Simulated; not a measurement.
The cost of calculations on C2NaO

C2NaO has 4 atoms, and is taken here with a charge of −1 and with spin multiplicity 1. A geometry optimisation at the PBE0-D4/def2-TZVPD level (149 basis functions) needed 27 s, on 2 threads of an Arm Neoverse V1. Every run below took under a minute.

Neighbour distances at the start: Na–C 2.21 Å, C–O 1.23 Å, C–C 1.31 Å. Geometry optimisation, run with an electronic-structure code. Settings: def2-TZVPD (149 functions). PBE0-D4 took 27 s on 2 threads of an Arm Neoverse V1. Result: energy −313.45177 hartree.

Neighbour distances at the start: Na–C 2.41 Å, C–O 1.26 Å, C–C 1.27 Å. Geometry optimisation, computed with an electronic-structure code. Settings: def2-SVPD (81 functions). PBE-D4 took 16 s on 2 threads of an Arm Neoverse V1. Result: energy −313.23134 hartree.

The PBE0-D4/def2-TZVPD run was launched with:
    dft run in.yaml --threads 2 --pin off --events-out ev --progress --plain --max-ram 4352MiB

Times are wall-clock times, each measured once on a host shared with other jobs, which makes it rough. The times of the program are those of a development build of December 2026. Unless noted, its times include a search for a lower state from other starts. Results belong to these settings; their convergence is not shown here.
